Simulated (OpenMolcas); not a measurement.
C3H5Ga: results and run times by method

C3H5Ga (SMILES C#[C][GaH][CH3]) has 9 atoms, and is taken here as neutral and with spin multiplicity 3, which need not be its ground state. A run at the CCSD(T)/6-31G* level (84 basis functions) took 2.9 min in OpenMolcas, on 1 thread of an AMD EPYC 7R43 (Zen 3). Every run below took under five minutes.

Neighbour distances: Ga–C 1.93 to 1.96 Å, C–C 1.21 Å, Ga–H 1.56 Å, C–H 1.07 to 1.09 Å. Single points, computed with OpenMolcas 26.06. Settings: 6-31G* (84 functions). Hardware for each run: 1 thread of an AMD EPYC 7R43 (Zen 3).

Method   Energy (hartree)  Dipole (D)  Wall time  Notes
PBE      −2041.21644       1.65        76 s       unrestricted
revPBE   −2041.50257       1.70        99 s       unrestricted
TPSS     −2041.69229       1.83        2.1 min    unrestricted
r²SCAN   −2041.57881       1.83        2.1 min    unrestricted
HF       −2039.25192       4.37        20 s       unrestricted
B3LYP    −2041.71755       1.90        87 s       unrestricted
BHLYP    −2041.54874       3.59        86 s       unrestricted
PBE0     −2041.25863       1.94        77 s       unrestricted
CCSD(T)  −2039.87805       –           2.9 min    12 frozen orbitals; restricted open-shell

On like hardware and at like settings, r²SCAN took about 1.7 times as long as PBE, and PBE0 about as long. No ratio to PBE is drawn for CCSD(T), since the runs differ in settings.

The CCSD(T) run was launched with:
    pymolcas calc.input > calc.log

Times are wall-clock times, each measured once on a host shared with other jobs, which makes it rough. Results belong to these settings; their convergence is not shown here.
